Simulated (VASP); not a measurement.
# Timings for CuCN: PBE, r²SCAN and more

The system is a crystal of composition CuCN. A run at the r²SCAN level (3 atoms, 5×5×5 k mesh) finished in 56 s in VASP, with 1 MPI rank on an Intel Xeon Platinum 8488C (Sapphire Rapids). Every run below took under a minute.

Cell: 3 atoms, space group R3m, edges of 3.902 Å, angles of 104.3°, 17.58 Å³ per atom. Single points with forces and stress, computed with VASP 6.6.1. Settings: a 5×5×5 k mesh; no spin polarisation.
- PBE (plane waves to 600 eV with PAW (C, Cu, N)): 16 s with 1 MPI rank on an AMD EPYC 7R13 (Zen 3); gap 2.79 eV, pressure 0.7 GPa, largest force 0.061 eV/Å
- RPBE (plane waves to 600 eV with PAW (C, Cu, N)): 17 s with 1 MPI rank on an AMD EPYC 7R13 (Zen 3); gap 2.84 eV, pressure 3.4 GPa, largest force 0.145 eV/Å
- r²SCAN (plane waves to 660 eV with PAW (C, Cu, N)): 56 s with 1 MPI rank on an Intel Xeon Platinum 8488C (Sapphire Rapids); gap 2.98 eV, pressure −1.8 GPa, largest force 0.581 eV/Å

No ratio to PBE is drawn for r²SCAN, since the runs differ in hardware and settings. The time of r²SCAN includes a first step with PBE, which took 14 s.

Each step of the r²SCAN run was launched with `mpirun -np 1 vasp_std > vasp.out`.

Times are wall-clock times, each measured once on a host shared with other jobs, which makes it rough. Gaps are read on the k mesh, which can miss the band edges. The results hold for the settings shown, and need not be converged.
